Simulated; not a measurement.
# W2MoC4: results and run times by method

The system is a crystal of composition W2MoC4. A run at the r²SCAN level (14 atoms, 6×6×6 k mesh) took 8.6 min, on 1 thread of an Intel Xeon at 2.7 GHz. Every run below took under ten minutes.

Cell: 14 atoms, space group Cmc2_1, edges of 5.267, 5.267 and 6.060 Å, angles of 90°, 90° and 70.3°, 11.31 Å³ per atom. Single points with forces, stress, bands on a path, DOS and populations, computed with an electronic-structure code. Settings: a 6×6×6 k mesh; no spin polarisation. Hardware for each run: 1 thread of an Intel Xeon at 2.7 GHz.
- PBE (plane waves to 420 eV with PAW): 5.3 min; no gap, pressure 0.0 GPa, largest force 0.002 eV/Å
- r²SCAN (plane waves to 500 eV with PAW; also fields on a grid): 8.6 min; no gap, pressure −3.0 GPa, largest force 0.243 eV/Å

No cost ratio is given, since the runs differ in settings.

The r²SCAN run was launched with `dft run input.yaml --threads 1 --pin off --max-ram 2560MiB --backend cpu --events-out ev --progress --plain --runs-dir out`.

Times are wall-clock times, each measured once on a shared host, where other jobs can slow it. The times of the program are those of a development build of December 2026. The results hold for the settings shown, and need not be converged.
